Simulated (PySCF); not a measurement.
# What BP86 and PBE0 cost for C4H3F3O2

C4H3F3O2 (SMILES O=CC=C(O)C(F)(F)F) has 12 atoms, and is taken here as neutral and with spin multiplicity 1. An NMR calculation at the PBE0/pcSseg-1 level (168 basis functions) took 17 s in PySCF, on 1 thread of an Arm Neoverse V1. Every run below took under a minute.

Neighbour distances include: C–F 1.33 Å, C–O 1.23 to 1.30 Å, C–C 1.37 to 1.52 Å, O–H 1.02 Å. NMR calculation, computed with PySCF 2.14.0 (with in-house routines). Settings: pcSseg-1 (168 functions); density fitting. PBE0 took 17 s on 1 thread of an Arm Neoverse V1. Result: mean C shielding 34.6 ppm, mean H shielding 20.61 ppm, HOMO–LUMO gap 5.61 eV.

Another geometry was used too. Neighbour distances include: C–F 1.33 to 1.34 Å, C–O 1.20 to 1.34 Å, C–C 1.34 to 1.52 Å, O–H 0.97 Å. NMR calculation, computed with PySCF 2.14.0 (with in-house routines). Settings: pcSseg-1 (168 functions); density fitting. BP86 took 28 s on 1 thread of an Arm Neoverse V1. Result: mean C shielding 31.8 ppm, mean H shielding 24.85 ppm, HOMO–LUMO gap 2.99 eV.

Times are wall-clock times, each measured once on a host shared with other jobs, which makes it rough. Results belong to these settings; their convergence is not shown here.
